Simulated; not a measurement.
# How long does CCSD(T) take for C8H5?

C8H5 has 13 atoms, and is taken here with a charge of +1 and with spin multiplicity 1. A run at the CCSD(T)/def2-SVP level (137 basis functions) took 25 s, on 4 threads of an Arm Neoverse V1, building on an earlier run. Every run below took under a minute.

Neighbour distances: C–C 1.24 to 1.48 Å, C–H 1.09 to 1.10 Å. Single points, computed with an electronic-structure code. Settings: no search from other starts; started from an earlier run. Each one ran with 4 threads of an Arm Neoverse V1.

| Method | Basis | Energy (hartree) | Correlation energy (hartree) | HOMO–LUMO gap (eV) | Wall time | Notes |
| --- | --- | --- | --- | --- | --- | --- |
| BLYP-D4 | def2-TZVP (278 functions) | −307.42731 | – | 1.73 | 3.4 s |  |
| PBE-D4 | def2-TZVP (278 functions) | −307.12246 | – | 1.71 | 3.7 s | also forces |
| r²SCAN-D4 | def2-TZVP (278 functions) | −307.32141 | – | 1.94 | 6.0 s |  |
| HSE06-D4 | def2-TZVP (278 functions) | −307.11200 | – | 2.72 | 4.6 s |  |
| PBE0-D4 | def2-TZVP (278 functions) | −307.12932 | – | 3.49 | 7.0 s |  |
| r²SCANh-D4 | def2-TZVP (278 functions) | −307.30115 | – | 2.62 | 7.0 s |  |
| MP2 | def2-TZVP (278 functions) | −306.70182 | −1.19851 | – | 6.5 s | 8 frozen orbitals |
| CCSD(T) | def2-SVP (137 functions) | −306.27172 | −1.10580 | – | 25 s | 8 frozen orbitals |

No ratio to PBE-D4/def2-TZVP is drawn for the higher levels, since the runs differ in settings.

The CCSD(T)/def2-SVP run was launched with `dft run in.yaml --threads 4 --pin off --events-out ev --progress --plain --max-ram 4787MiB`.

Each time is the wall time of a single run on a host shared with other jobs, which makes it rough. The program was a development build of December 2026, and later builds may differ in speed. Results belong to these settings; their convergence is not shown here.
